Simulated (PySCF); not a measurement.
# How long does PBE0 take for C5H6OS?

C5H6OS (SMILES OCc1cccs1) has 13 atoms, and is taken here as neutral and with spin multiplicity 1. An NMR calculation at the PBE0/pcSseg-1 level (156 basis functions) took 24 s in PySCF, on 1 thread of an Intel Xeon at 2.6 GHz. Every run below took under a minute.

Neighbour distances include: C–S 1.72 to 1.74 Å, C–O 1.41 Å, C–C 1.36 to 1.50 Å, O–H 0.96 Å. NMR calculations, computed with PySCF 2.14.0 (with in-house routines). Settings: density fitting. Hardware for each run: 1 thread of an Intel Xeon at 2.6 GHz.

| Method | Basis | Mean C shielding (ppm) | Mean H shielding (ppm) | HOMO–LUMO gap (eV) | Wall time | Notes |
| --- | --- | --- | --- | --- | --- | --- |
| KT3 | aug-cc-pVDZ (219 functions) | 85.3 | 26.61 | 4.33 | 57 s |  |
| PBE0 | pcSseg-1 (156 functions) | 62.9 | 26.11 | 6.33 | 24 s | continuum solvent, dichloromethane |

No cost ratio is given, since the runs differ in settings.

Each time is the wall time of a single run on a shared host, where other jobs can slow it. The results hold for the settings shown, and need not be converged.
